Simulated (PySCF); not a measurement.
# The cost of calculations on C7H18P2

C7H18P2 (SMILES CPCCCPC(C)C) has 27 atoms, and is taken here as neutral and with spin multiplicity 1. An NMR calculation at the PBE0/pcSseg-1 level (257 basis functions) finished in 49 s in PySCF, on 1 thread of an Arm Neoverse V2. Every run below took under five minutes.

Neighbour distances: C–P 1.85 to 1.87 Å, C–C 1.52 to 1.53 Å, P–H 1.43 Å, C–H 1.10 Å. NMR calculations, computed with PySCF 2.14.0 (with in-house routines). Settings: pcSseg-1 (257 functions); density fitting. Each one ran with 1 thread of an Arm Neoverse V2.

| Method | Mean C shielding (ppm) | Mean H shielding (ppm) | HOMO–LUMO gap (eV) | Wall time | Notes |
| --- | --- | --- | --- | --- | --- |
| PBE0 | 160.7 | 29.71 | 7.62 | 49 s | continuum solvent, water |
| ωB97X-D | 161.0 | 29.96 | 11.03 | 65 s |  |

No cost ratio is given, since the runs differ in settings.

Times are wall-clock times, each measured once on a shared host, where other jobs can slow it. Results belong to these settings; their convergence is not shown here.
